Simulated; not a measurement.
# Timings for C4H9ClGe: HF and r²SCAN

C4H9ClGe (SMILES [Cl][GeH2][CH]1CCC1) has 15 atoms, and is taken here as neutral and with spin multiplicity 1. A run at the r²SCAN-D4/def2-SVP level (151 basis functions) needed 3.3 s, on 4 threads of an Arm Neoverse V1. Every run below took under ten seconds.

Neighbour distances include: Ge–Cl 2.10 Å, Ge–C 2.00 Å, C–C 1.53 to 1.54 Å, Ge–H 1.52 Å. Single points, computed with an electronic-structure code. Each one ran with 4 threads of an Arm Neoverse V1.

| Method | Basis | Energy (hartree) | Wall time | Notes |
| --- | --- | --- | --- | --- |
| r²SCAN-D4 | def2-SVP (151 functions) | −2694.40208 | 3.3 s | no search from other starts |
| HF | STO-3G (56 functions) | −2661.27231 | 0.28 s |  |

No cost ratio is given, since the runs differ in settings.

The r²SCAN-D4/def2-SVP run was launched with `dft run input.yaml --threads 4 --pin off --max-ram 7830MiB --events-out events.jsonl --progress --plain --runs-dir runs`.

Times are wall-clock times, each measured once on a host shared with other jobs, which makes it rough. The program was a development build of December 2026, and later builds may differ in speed. Unless noted, its times include a search for a lower state from other starts. Results belong to these settings; their convergence is not shown here.
